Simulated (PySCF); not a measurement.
# C6H10F2: results and run times by method

C6H10F2 (SMILES C=C(F)C(C)(C)CF) has 18 atoms, and is taken here as neutral and with spin multiplicity 1. A TDDFT calculation at the PBE0/def2-SVPD level (246 basis functions) finished in 56 s in PySCF, on 1 thread of an Arm Neoverse V2. Every run below took under a minute.

Neighbour distances: C–F 1.36 to 1.37 Å, C–C 1.32 to 1.54 Å, C–H 1.07 to 1.10 Å. TDDFT calculations with polarisability, run with PySCF 2.14.0 (with in-house routines). Settings: def2-SVPD (246 functions); density fitting. Each one ran with 1 thread of an Arm Neoverse V2.

| Method | Lowest singlet excitation (eV) | HOMO–LUMO gap (eV) | Wall time | Notes |
| --- | --- | --- | --- | --- |
| LDA | 6.47 | 5.48 | 27 s | 3 singlets and 2 triplets |
| PBE0 | 7.16 | 7.78 | 56 s | 6 singlets and 2 triplets |

No cost ratio is given, since the runs differ in settings.

Times are wall-clock times, each measured once on a shared host, where other jobs can slow it. The results hold for the settings shown, and need not be converged.
